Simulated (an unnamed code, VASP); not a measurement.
# The cost of calculations on MoTe2

The system is a crystal of composition MoTe2. A run at the HSE06 level (3 atoms, 4×4×4 k mesh) took 60 min in VASP, with 1 MPI rank on an AMD EPYC 7571.

Cell: 3 atoms, space group Fm-3m, edges of 4.688 Å, angles of 60°, 24.28 Å³ per atom. Single points, computed with VASP 6.6.1. Settings: a 4×4×4 k mesh; no spin polarisation.

| Method | Basis | Gap (eV) | Pressure (GPa) | Wall time | Hardware | Notes |
| --- | --- | --- | --- | --- | --- | --- |
| PBE | PAW (Mo_sv, Te), 500 eV | none | 1.8 | 13 s | 1 MPI rank, AMD EPYC (Zen 5) |  |
| PBEsol | PAW (Mo_sv, Te), 520 eV | none | −2.2 | 29 s | 1 MPI rank, AMD EPYC 7571 |  |
| r²SCAN | PAW (Mo_sv, Te), 550 eV | none | 1.3 | 39 s | 1 MPI rank, Intel Xeon Platinum 8488C (Sapphire Rapids) | also fields on a grid |
| HSE06 | PAW (Mo_sv, Te), 520 eV | none | −2.2 | 60 min | 1 MPI rank, AMD EPYC 7571 |  |

At the same numerical settings on the same kind of machine, HSE06 took about 130 times as long as PBEsol. No ratio to PBEsol is drawn for r²SCAN, since the runs differ in hardware and settings. The times of r²SCAN and HSE06 include a first step with PBE, which took 8.7 s and 27 s.

Starting cell: 3 atoms, space group Fm-3m, edges of 4.634 Å, angles of 60°, 23.46 Å³ per atom. Relaxation of cell and atoms, computed with the unnamed code. Further output: fields on a grid. Settings: plane waves to 500 eV with PAW; a 6×6×6 k mesh; no spin polarisation. r²SCAN+rVV10 result: relaxed volume 23.99 Å³/atom, no gap.

Each step of the HSE06 run was launched with `mpirun -np 1 vasp_std > vasp.out`.

Each time is the wall time of a single run on a shared host, where other jobs can slow it. The unnamed code was a development build of December 2026. Results belong to these settings; their convergence is not shown here.
